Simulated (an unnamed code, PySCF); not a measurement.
The cost of calculations on C5H13P

C5H13P (SMILES CCCPCC) has 19 atoms, and is taken here as neutral and with spin multiplicity 1.

Neighbour distances: C–P 1.86 to 1.87 Å, C–C 1.52 to 1.53 Å, P–H 1.40 Å, C–H 1.09 Å. Single points, computed with the unnamed code. Each run used 4 threads of an Arm Neoverse V2.

Method     Basis                     Energy (hartree)  Wall time  Notes
r²SCAN-D4  def2-SVP (153 functions)  −539.30329        1.6 s      no search from other starts
HF         STO-3G (47 functions)     −531.54623        0.14 s

No ratio is drawn from the two times, since the runs differ in settings.

Another geometry was used too. Neighbour distances: C–P 1.86 Å, C–C 1.52 to 1.53 Å, P–H 1.40 Å, C–H 1.09 Å. NMR calculation with field gradients and fields on a grid, computed with PySCF 2.14.0 (with in-house routines). Settings: pcSseg-1 (174 functions); density fitting; PBE0. Result: mean C shielding 163.9 ppm, mean H shielding 30.23 ppm, HOMO–LUMO gap 7.62 eV.

The r²SCAN-D4/def2-SVP run was launched with:
    dft run input.yaml --threads 4 --pin off --max-ram 7830MiB --events-out events.jsonl --progress --plain --runs-dir runs

Each time is the wall time of a single run on a host shared with other jobs, which makes it rough. The times of the unnamed code are those of a development build of December 2026. Unless noted, its times include a search for a lower state from other starts. Results belong to these settings; their convergence is not shown here.
